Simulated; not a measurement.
# Timings for C7H4ClF: HF and r²SCAN

C7H4ClF (SMILES C#CC1(C#C)C(F)C1Cl) has 13 atoms, and is taken here as neutral and with spin multiplicity 1. A run at the r²SCAN-D4/def2-SVP level (150 basis functions) needed 5.7 s, on 2 threads of an AMD EPYC 7R43 (Zen 3).

Neighbour distances: C–Cl 1.75 Å, C–F 1.36 Å, C–C 1.20 to 1.53 Å, C–H 1.05 to 1.08 Å. Single points, run with an electronic-structure code. Each one ran with 2 threads of an AMD EPYC 7R43 (Zen 3).
- r²SCAN-D4 (def2-SVP, 150 functions; no search from other starts): 5.7 s; energy −828.34487 hartree, HOMO–LUMO gap 5.77 eV
- HF (STO-3G, 53 functions): 0.93 s; energy −816.55228 hartree

No ratio is drawn from the two times, since the runs differ in settings.

The r²SCAN-D4/def2-SVP run was launched with `dft run input.yaml --threads 2 --pin off --max-ram 5220MiB --events-out events.jsonl --progress --plain --runs-dir runs`.

Each time is the wall time of a single run on a shared host, where other jobs can slow it. The program was a development build of December 2026, and later builds may differ in speed. Unless noted, its times include a search for a lower state from other starts. The results hold for the settings shown, and need not be converged.
